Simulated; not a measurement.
# The cost of calculations on AlBSiH5

AlBSiH5 has 8 atoms, and is taken here with a charge of +1 and with spin multiplicity 1. A run at the CCSD(T)/def2-TZVPP level (185 basis functions) took 24 s, on 2 threads of an Arm Neoverse V1.

Neighbour distances include: Al–Si 2.54 Å, B–Si 1.97 Å, Si–H 1.49 Å, Al–H 1.57 Å. Single points, run with an electronic-structure code. Settings: def2-TZVPP (185 functions). Each one ran with 2 threads of an Arm Neoverse V1.
- PBE-D4: 1.9 s; energy −559.09643 hartree
- r²SCAN-D4: 4.0 s; energy −559.35439 hartree
- B3LYP-D4: 2.4 s; energy −559.49848 hartree
- PBE0-D4: 2.6 s; energy −559.15718 hartree, HOMO–LUMO gap 4.57 eV
- ωB97M-V: 9.5 s; energy −559.36574 hartree
- CCSD(T) (11 frozen orbitals): 24 s; energy −558.47255 hartree, correlation energy −0.32765 hartree

At the same numerical settings on the same kind of machine, r²SCAN-D4 took about 2.1 times as long as PBE-D4, ωB97M-V about 5.0 times and CCSD(T) about 12 times.

The CCSD(T) run was launched with `dft run in.yaml --threads 2 --pin off --events-out ev --progress --plain --max-ram 4352MiB`.

Each time is the wall time of a single run on a host shared with other jobs, which makes it rough. The times of the program are those of a development build of December 2026. Unless noted, its times include a search for a lower state from other starts. The results hold for the settings shown, and need not be converged.
